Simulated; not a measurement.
# What r²SCAN and PBE0 cost for C5H5Na

C5H5Na (SMILES [cH]12->[Na+]345<-[cH]1[cH]->3[cH-]->4[cH]->52) has 11 atoms, and is taken here as neutral and with spin multiplicity 3, which need not be its ground state. A run at the PBE0/def2-SVPD level (158 basis functions) took 5.5 min, on 2 threads of an AMD EPYC (Zen 3). Every run below took under ten minutes.

Neighbour distances: Na–C 2.52 Å, C–C 1.42 Å, C–H 1.09 Å. Single point, run with an electronic-structure code. Settings: def2-SVPD (158 functions); unrestricted. PBE0 took 5.5 min on 2 threads of an AMD EPYC (Zen 3). Result: energy −355.19434 hartree.

Another geometry was used too. Neighbour distances: Na–C 2.39 to 2.40 Å, C–C 1.40 Å, C–H 1.08 Å. Single point, run with an electronic-structure code. Settings: def2-SVP (110 functions); unrestricted; no search from other starts. r²SCAN-D4 took 48 s on 2 threads of an AMD EPYC (Zen 3). Result: energy −355.35844 hartree.

The PBE0/def2-SVPD run was launched with `dft run input.yaml --threads 2 --pin off --max-ram 4350MiB --events-out events.jsonl --progress --plain --runs-dir runs`.

Times are wall-clock times, each measured once on a host shared with other jobs, which makes it rough. The times of the program are those of a development build of December 2026. Unless noted, its times include a search for a lower state from other starts. Results belong to these settings; their convergence is not shown here.
